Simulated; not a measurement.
# C3H5Br at 2 levels of theory: results, times and hardware

C3H5Br has 9 atoms, and is taken here with a charge of +1 and with spin multiplicity 2. A run at the B3LYP/x2c-TZVPPall level (211 basis functions) needed 4.9 s, on 4 threads of an Arm Neoverse V1.

Neighbour distances: C–Br 1.88 Å, C–C 1.32 to 1.49 Å, C–H 1.08 to 1.09 Å. Single points, computed with an electronic-structure code. Settings: unrestricted. Each run used 4 threads of an Arm Neoverse V1.

| Method | Basis | Energy (hartree) | Wall time | Notes |
| --- | --- | --- | --- | --- |
| PBEsol-D4 | def2-TZVP (171 functions) | −2688.44290 | 1.5 s | no search from other starts |
| B3LYP | x2c-TZVPPall (211 functions) | −2723.35905 | 4.9 s |  |

No ratio is drawn from the two times, since the runs differ in settings.

The B3LYP/x2c-TZVPPall run was launched with `dft run in.yaml --threads 4 --pin off --events-out ev --progress --plain --max-ram 10444MiB`.

Times are wall-clock times, each measured once on a shared host, where other jobs can slow it. The times of the program are those of a development build of December 2026. Unless noted, its times include a search for a lower state from other starts. The results hold for the settings shown, and need not be converged.
